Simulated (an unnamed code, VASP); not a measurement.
# What PBE and HSE06 cost for Sn4As3

The system is a crystal of composition Sn4As3. A run at the HSE06 level (7 atoms, 3×3×1 k mesh) took 15 min in VASP, with 1 MPI rank on an Intel Xeon Platinum 8488C (Sapphire Rapids).

Starting cell: 7 atoms, space group R-3m, edges of 12.515 Å, angles of 19.1°, 26.13 Å³ per atom. Relaxations of cell and atoms, run with the unnamed code. Settings: a 12×12×12 k mesh; no spin polarisation. Hardware for each run: 2 threads of an Intel Xeon 6975P-C (Granite Rapids).

| Method | Basis | Relaxed volume (Å³/atom) | Gap (eV) |
| --- | --- | --- | --- |
| LDA | PAW, 420 eV | 24.02 | none |
| PBE-D3(BJ) | PAW, 420 eV | 24.83 | none |
| r²SCAN | PAW, 500 eV | 25.39 | none |

No ratio to PBE-D3(BJ) is drawn for r²SCAN, since the runs differ in settings.

Another cell: 7 atoms, space group R-3m, edges of 4.123, 4.123 and 12.350 Å, angles of 90°, 80.4° and 120°, 25.49 Å³ per atom. Single point with forces, stress and fields on a grid, computed with VASP 6.6.1. Settings: plane waves to 400 eV with PAW (As, Sn_d); a 3×3×1 k mesh; no spin polarisation; symmetry off. HSE06 took 15 min with 1 MPI rank on an Intel Xeon Platinum 8488C (Sapphire Rapids). Result: no gap, pressure −3.1 GPa, largest force 2.433 eV/Å.

The forces show that the atoms are well away from equilibrium. The time of HSE06 includes a first step with PBE, which took 27 s.

Each step of the HSE06 run was launched with `mpirun -np 1 vasp_std > vasp.out`.

Times are wall-clock times, each measured once on a shared host, where other jobs can slow it. The 3×3×1 mesh is coarse, and a denser one would cost more. Results belong to these settings; their convergence is not shown here.
